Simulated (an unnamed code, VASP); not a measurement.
# Timings for K2SnS3: r²SCAN

The system is a periodic cell of composition K2SnS3. A relaxation of cell and atoms at the r²SCAN+rVV10 level (12 atoms, 4×4×4 k mesh) took 59 s in the unnamed code, on one NVIDIA H100 GPU and 2 threads of an AMD EPYC 7R13 (Zen 3).

Starting cell: 12 atoms, space group P-1, edges of 6.632, 7.392 and 8.219 Å, angles of 76°, 74.1° and 67.4°, 29.46 Å³ per atom. Relaxation of cell and atoms, computed with the unnamed code. Settings: plane waves to 500 eV with PAW; a 4×4×4 k mesh; no spin polarisation. r²SCAN+rVV10 took 59 s on one NVIDIA H100 GPU and 2 threads of an AMD EPYC 7R13 (Zen 3). Result: relaxed volume 29.19 Å³/atom, gap 2.74 eV.

Starting cell: 12 atoms, space group P-1, edges of 6.772, 7.485 and 8.260 Å, angles of 75.6°, 73.1° and 66.9°, 30.35 Å³ per atom. Relaxation of cell and atoms, run with VASP 6.6.1. Settings: plane waves to 500 eV with PAW (K_sv, S, Sn_d); a 4×4×4 k mesh; no spin polarisation; PBEsol. Result: relaxed volume 29.42 Å³/atom, gap 2.25 eV.

Times are wall-clock times, each measured once on a host shared with other jobs, which makes it rough. Other jobs may have used the GPU too. The times of the unnamed code are those of a development build of December 2026. Gaps are read on the k mesh, which can miss the band edges. Results belong to these settings; their convergence is not shown here.
